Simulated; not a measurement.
# The cost of calculations on MgAsH2

MgAsH2 has 4 atoms, and is taken here as neutral and with spin multiplicity 2. A run at the CCSD(T)/def2-QZVPP level (212 basis functions) took 13 min, on 1 thread of an Arm Neoverse V1.

Neighbour distances: Mg–As 2.61 Å, As–H 1.53 Å. Single points, run with an electronic-structure code.

| Method | Basis | Energy (hartree) | Correlation energy (hartree) | Wall time | Hardware | Notes |
| --- | --- | --- | --- | --- | --- | --- |
| BLYP | def2-QZVPP (212 functions) | −2437.25202 | – | 8.0 s | 1 thread, Arm Neoverse V1 | unrestricted |
| PBE | def2-QZVPP (212 functions) | −2436.73658 | – | 6.5 s | 1 thread, Arm Neoverse V1 | unrestricted |
| B97M-V | def2-QZVPP (212 functions) | −2436.73468 | – | 26 s | 1 thread, Arm Neoverse V1 | unrestricted |
| r²SCAN | def2-QZVPP (212 functions) | −2437.15965 | – | 15 s | 1 thread, Arm Neoverse V1 | unrestricted |
| HF | def2-QZVPP (212 functions) | −2435.02248 | – | 9.0 s | 1 thread, Arm Neoverse V1 | unrestricted |
| B3LYP | def2-QZVPP (212 functions) | −2437.26504 | – | 12 s | 1 thread, Arm Neoverse V1 | unrestricted |
| PBE0 | def2-QZVPP (212 functions) | −2436.81809 | – | 12 s | 1 thread, Arm Neoverse V1 | unrestricted |
| ωB97M-V | def2-QZVPP (212 functions) | −2437.04504 | – | 34 s | 1 thread, Arm Neoverse V1 | unrestricted |
| B2PLYP | def2-QZVPP (212 functions) | −2436.66579 | – | 20 s | 1 thread, Arm Neoverse V1 | 19 frozen orbitals; unrestricted |
| CCSD(T) | def2-TZVPP (108 functions) | −2435.16702 | −0.19992 | 4.2 s | 1 × NVIDIA H100 + 2 threads, AMD EPYC 7R13 (Zen 3) | 19 frozen orbitals; restricted open-shell |
| CCSD(T) | def2-QZVPP (212 functions) | −2435.23285 | −0.21189 | 13 min | 1 thread, Arm Neoverse V1 | 19 frozen orbitals; restricted open-shell |

No ratio to PBE/def2-QZVPP is drawn for the higher levels, because of different hardware or settings or searches for a lower state. A busy host probably lengthened the run of CCSD(T)/def2-TZVPP.

The CCSD(T)/def2-QZVPP run was launched with `dft run in.yaml --threads 1 --pin off --events-out ev --progress --plain --max-ram 2393MiB`.

Each time is the wall time of a single run on a shared host, where other jobs can slow it. Other jobs may have used the GPU too. The program was a development build of December 2026, and later builds may differ in speed. Unless noted, its times include a search for a lower state from other starts. Results belong to these settings; their convergence is not shown here.
